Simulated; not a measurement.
# GeSiPH: results and run times by method

GeSiPH has 4 atoms, and is taken here as neutral and with spin multiplicity 3, which need not be its ground state. A run at the CCSDT(Q)/cc-pVDZ level (68 basis functions) took 6.2 min, on 1 thread of an Arm Neoverse N1. Every run below took under ten minutes.

Neighbour distances: Ge–P 2.21 Å, Ge–Si 2.57 Å, Si–P 2.13 Å, P–H 1.42 Å. Single points, computed with an electronic-structure code. Hardware for each run: 1 thread of an Arm Neoverse N1.

| Method | Basis | Energy (hartree) | Correlation energy (hartree) | Dipole (D) | Wall time | Notes |
| --- | --- | --- | --- | --- | --- | --- |
| PBE | cc-pVDZ (68 functions) | −2707.70046 | – | – | 34 s | unrestricted |
| B97M-V | cc-pVDZ (68 functions) | −2707.75868 | – | – | 2.3 min | unrestricted |
| r²SCAN | cc-pVDZ (68 functions) | −2708.24983 | – | 1.68 | 2.1 min | unrestricted; also forces |
| HF | cc-pVDZ (68 functions) | −2705.48597 | – | – | 23 s | unrestricted |
| B3LYP | cc-pVDZ (68 functions) | −2708.38826 | – | – | 31 s | unrestricted |
| PBE0 | cc-pVDZ (68 functions) | −2707.80252 | – | 1.67 | 45 s | unrestricted; also forces |
| ωB97M-V | cc-pVDZ (68 functions) | −2708.15658 | – | 1.90 | 60 s | unrestricted; also forces |
| B2PLYP | cc-pVDZ (68 functions) | −2707.63059 | – | – | 16 s | 24 frozen orbitals; unrestricted |
| MP2 | 6-31G* (75 functions) | −2705.43184 | −0.24923 | – | 2.6 s | 24 frozen orbitals; restricted open-shell; no search from other starts |
| RPA@PBE | cc-pVDZ (68 functions) | −2705.92237 | −0.48115 | – | 44 s | 24 frozen orbitals; unrestricted |
| SC-NEVPT2(10,10) | cc-pVDZ (68 functions) | −2705.74730 | – | – | 74 s | frozen core; restricted open-shell |
| CCSD(T) | cc-pVDZ (68 functions) | −2705.79517 | −0.31872 | – | 2.2 min | 24 frozen orbitals; restricted open-shell; also forces |
| CCSDT(Q) | cc-pVDZ (68 functions) | −2705.79860 | −0.32214 | – | 6.2 min | 24 frozen orbitals; restricted open-shell |

No ratio to PBE/cc-pVDZ is drawn for the higher levels, because of different settings or searches for a lower state. ⟨S²⟩ of the unrestricted determinant reaches 2.39, against 2.00 for a pure spin state. CCSDT(Q)/cc-pVDZ lies 3.43 millihartree below CCSD(T)/cc-pVDZ. The T1 diagnostic reaches 0.058, so coupled cluster is less dependable here than usual.

The CCSDT(Q)/cc-pVDZ run was launched with `dft run in.yaml --threads 1 --pin off --events-out ev --progress --plain --max-ram 2393MiB`.

Times are wall-clock times, each measured once on a host shared with other jobs, which makes it rough. The program was a development build of December 2026, and later builds may differ in speed. Unless noted, its times include a search for a lower state from other starts. The results hold for the settings shown, and need not be converged.
